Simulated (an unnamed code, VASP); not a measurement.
# Timings for RhIn: PBE, B3LYP and more

The system is a crystal of composition RhIn. A relaxation of cell and atoms at the B3LYP level (2 atoms, 4×4×4 k mesh) needed 39 s in the unnamed code, on 2 threads of an Arm Neoverse V2.

Starting cell: 2 atoms, space group Pm-3m, edges of 3.196 Å, angles of 90°, 16.32 Å³ per atom. Relaxations of cell and atoms, computed with the unnamed code. Settings: no spin polarisation.

| Method | Basis | k mesh | Relaxed volume (Å³/atom) | Gap (eV) | Wall time | Hardware |
| --- | --- | --- | --- | --- | --- | --- |
| PBE | PAW, 420 eV | 6×6×6 | 16.96 | none | 2.6 s | 1 thread, Intel Xeon 6975P-C (Granite Rapids) |
| r²SCAN | PAW, 500 eV | 8×8×8 | 16.45 | none | 7.1 s | 2 threads, Intel Xeon Platinum 8259CL (Cascade Lake) |
| HF | PAW, 420 eV | 4×4×4 | 16.97 | none | 59 s | 1 × NVIDIA H100 + 2 threads, AMD EPYC 7R13 (Zen 3) |
| B3LYP | PAW, 420 eV | 4×4×4 | 17.27 | none | 39 s | 2 threads, Arm Neoverse V2 |
| HSE06 | PAW, 420 eV | 4×4×4 | 16.44 | none | 44 s | 1 × NVIDIA H100 + 2 threads, AMD EPYC 7R13 (Zen 3) |
| PBE0 | PAW, 420 eV | 4×4×4 | 16.44 | none | 22 s | 1 × NVIDIA H100 + 2 threads, AMD EPYC 7R13 (Zen 3) |

No ratio to PBE is drawn for the higher levels, since the runs differ in hardware and settings.

The cell is the same as at the start above. Single points, run with VASP 6.6.1. Settings: no spin polarisation.

| Method | Basis | k mesh | Gap (eV) | Pressure (GPa) |
| --- | --- | --- | --- | --- |
| PBE | PAW (In_d, Rh_pv), 520 eV | 6×6×6 | none | 6.5 |
| r²SCAN | PAW (In_d, Rh_pv), 520 eV | 6×6×6 | none | 2.1 |
| r²SCAN50 | PAW (In_d, Rh_pv), 440 eV | 4×4×4 | none | −5.3 |

The B3LYP run was launched with `dft run input.yaml --threads 2 --pin off --max-ram 5632MiB --backend cpu --events-out ev --progress --plain --runs-dir out`.

Times are wall-clock times, each measured once on a shared host, where other jobs can slow it. Other jobs may have used the GPU too. The times of the unnamed code are those of a development build of December 2026. The 4×4×4 mesh is coarse, and a denser one would cost more. The results hold for the settings shown, and need not be converged.
